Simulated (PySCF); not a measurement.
# What ωB97X-D and PBE0 cost for CH2B3F3O4

CH2B3F3O4 (SMILES FC(F)(F)OB1OBOBO1) has 13 atoms, and is taken here as neutral and with spin multiplicity 1. An NMR calculation at the PBE0/pcSseg-1 level (197 basis functions) needed 52 s in PySCF, on 1 thread of an Arm Neoverse N1. Every run below took under five minutes.

Neighbour distances: C–F 1.32 to 1.33 Å, C–O 1.35 Å, B–O 1.36 to 1.37 Å, B–H 1.20 Å. NMR calculations, computed with PySCF 2.14.0 (with in-house routines). Settings: density fitting. Each run used 1 thread of an Arm Neoverse N1.

| Method | Basis | Mean C shielding (ppm) | Mean H shielding (ppm) | HOMO–LUMO gap (eV) | Wall time | Notes |
| --- | --- | --- | --- | --- | --- | --- |
| PBE0 | pcSseg-1 (197 functions) | 58.2 | 26.61 | 9.26 | 52 s | continuum solvent, chloroform |
| ωB97X-D | pcSseg-2 (424 functions) | 53.4 | 26.76 | 12.99 | 4.7 min |  |

No ratio is drawn from the two times, since the runs differ in settings.

Each time is the wall time of a single run on a host shared with other jobs, which makes it rough. The results hold for the settings shown, and need not be converged.
